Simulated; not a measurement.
# CuBHSO2F at 3 levels of theory: results, times and hardware

CuBHSO2F has 7 atoms, and is taken here as neutral and with spin multiplicity 1. A run at the CCSD(T)/def2-SVP level (110 basis functions) took 8.7 s, on 2 threads of an Arm Neoverse V2. Every run below took under a minute.

Neighbour distances include: Cu–S 2.06 Å, Cu–O 1.92 Å, Cu–B 2.61 Å, S–O 1.82 Å. Single points, computed with an electronic-structure code. Each one ran with 2 threads of an Arm Neoverse V2.
- PBE0 (def2-TZVPD, 260 functions; also forces): 12 s; energy −2314.07793 hartree, HOMO–LUMO gap 4.28 eV, dipole 5.67 D
- MP2 (def2-TZVPP, 244 functions; 14 frozen orbitals): 8.4 s; energy −2313.03090 hartree, correlation energy −1.85020 hartree
- CCSD(T) (def2-SVP, 110 functions; 14 frozen orbitals): 8.7 s; energy −2311.63286 hartree, correlation energy −1.16050 hartree

No ratio to PBE0/def2-TZVPD is drawn for MP2/def2-TZVPP or CCSD(T)/def2-SVP, since the runs differ in settings.

The CCSD(T)/def2-SVP run was launched with `dft run input.yaml --threads 2 --pin off --max-ram 4350MiB --events-out events.jsonl --progress --plain --runs-dir runs`.

Times are wall-clock times, each measured once on a host shared with other jobs, which makes it rough. The times of the program are those of a development build of December 2026. Unless noted, its times include a search for a lower state from other starts. The results hold for the settings shown, and need not be converged.
